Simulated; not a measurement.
# SbSeBr at 5 levels of theory: results, times and hardware

The system is a crystal of composition SbSeBr. A run at the HSE06 level (12 atoms, 2×4×2 k mesh) finished in 3.2 min, on 8 threads of an Arm Neoverse V2. Every run below took under five minutes.

Cell: 12 atoms, space group Pnma, edges of 8.423, 4.014 and 10.267 Å, angles of 90°, 28.93 Å³ per atom. Single points with forces, stress and bands on a path, run with an electronic-structure code. Settings: no spin polarisation. Each one ran with 8 threads of an Arm Neoverse V2.
- PBE (plane waves to 420 eV with PAW; 4×6×4 mesh): 22 s; gap 1.29 eV, pressure 2.0 GPa, largest force 0.221 eV/Å
- r²SCAN (plane waves to 500 eV with PAW; 4×6×4 mesh; also fields on a grid): 24 s; gap 1.57 eV, pressure 0.9 GPa, largest force 0.032 eV/Å
- HSE06 (plane waves to 420 eV with PAW; 2×4×2 mesh; also fields on a grid): 3.2 min; gap 2.02 eV, pressure 0.3 GPa, largest force 0.201 eV/Å
- PBE0 (plane waves to 420 eV with PAW; 2×4×2 mesh): 3.2 min; gap 2.67 eV, pressure 0.2 GPa, largest force 0.218 eV/Å

No ratio to PBE is drawn for r²SCAN, HSE06 or PBE0, since the runs differ in settings.

Starting cell: 12 atoms, space group Pnma, edges of 8.269, 4.000 and 10.238 Å, angles of 90°, 28.22 Å³ per atom. Relaxation of cell and atoms, computed with an electronic-structure code. Settings: plane waves to 500 eV with PAW; a 4×6×2 k mesh; no spin polarisation. r²SCAN+rVV10 took 2.4 min on 8 threads of an Arm Neoverse V2. Result: relaxed volume 28.93 Å³/atom, gap 1.58 eV.

The HSE06 run was launched with `dft run input.yaml --threads 8 --pin off --max-ram 11059MiB --backend cpu --events-out ev --progress --plain --runs-dir out`.

Times are wall-clock times, each measured once on a shared host, where other jobs can slow it. The program was a development build of December 2026, and later builds may differ in speed. Gaps are read on the k mesh, which can miss the band edges. Results belong to these settings; their convergence is not shown here.
